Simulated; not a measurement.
# What r²SCAN and CCSD(T) cost for C2HPSi

C2HPSi (SMILES [Si]=C=C=P) has 5 atoms, and is taken here as neutral and with spin multiplicity 1. A run at the CCSD(T)/def2-TZVPP level (160 basis functions) took 26 s, on 1 thread of an Intel Xeon 6975P-C (Granite Rapids). Every run below took under a minute.

Neighbour distances: C–P 1.67 Å, Si–C 1.77 Å, C–C 1.25 Å, P–H 1.40 Å. Single points, run with an electronic-structure code. Each run used 1 thread of an Intel Xeon 6975P-C (Granite Rapids).

| Method | Basis | Energy (hartree) | HOMO–LUMO gap (eV) | Wall time | Notes |
| --- | --- | --- | --- | --- | --- |
| r²SCAN-D4 | def2-SVP (69 functions) | −707.17289 | 1.38 | 1.1 s | no search from other starts |
| HF | STO-3G (29 functions) | −697.70026 | – | 0.12 s |  |

No ratio is drawn from the two times, since the runs differ in settings.

Another geometry was used too. Neighbour distances: C–P 1.67 Å, Si–C 1.71 Å, C–C 1.28 Å, P–H 1.43 Å. Single point, run with an electronic-structure code. Settings: def2-TZVPP (160 functions). CCSD(T) (12 frozen orbitals) took 26 s on 1 thread of an Intel Xeon 6975P-C (Granite Rapids). Result: energy −706.49440 hartree, correlation energy −0.60245 hartree.

The CCSD(T)/def2-TZVPP run was launched with `dft run input.yaml --threads 1 --pin off --max-ram 2610MiB --events-out events.jsonl --progress --plain --runs-dir runs`.

Times are wall-clock times, each measured once on a shared host, where other jobs can slow it. The program was a development build of December 2026, and later builds may differ in speed. Unless noted, its times include a search for a lower state from other starts. Results belong to these settings; their convergence is not shown here.
